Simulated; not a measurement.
# How long does HSE06 take for Si32C31N?

The system is a supercell of composition Si32C31N with a charge of −1 per cell. A run at the HSE06 level (64 atoms, 1×1×1 shifted k mesh) finished in 7.0 s, on one NVIDIA GB200 GPU and 8 threads of an Arm Neoverse V2. Every run below took under ten seconds.

Cell: 64 atoms, edges of 8.714 Å, angles of 90°, 10.34 Å³ per atom. Single points with forces, populations and analysis of states, computed with an electronic-structure code. Settings: a 1×1×1 shifted k mesh; no spin polarisation; symmetry off. Each run used one NVIDIA GB200 GPU and 8 threads of an Arm Neoverse V2.

| Method | Basis | Gap (eV) | Largest force (eV/Å) | Wall time |
| --- | --- | --- | --- | --- |
| r²SCAN | PAW, 500 eV | 0.30 | 0.081 | 2.3 s |
| HSE06 | PAW, 420 eV | 0.57 | 0.024 | 7.0 s |

No cost ratio is given, since the runs differ in settings. At one k point in this cell, the results of HSE06 may be off.

The HSE06 run was launched with `dft run in.yaml --threads 8 --pin off --max-ram 118750MiB --runs-dir r --events-out ev --progress --plain --backend cuda --devices 0, --max-vram 170GiB`.

Times are wall-clock times, each measured once on a shared host, where other jobs can slow it. Other jobs may have used the GPU too. The times of the program are those of a development build of December 2026. Gaps lie between the cell's highest filled and lowest empty level on the k mesh. The 1×1×1 mesh is coarse, and a denser one would cost more. The results hold for the settings shown, and need not be converged.
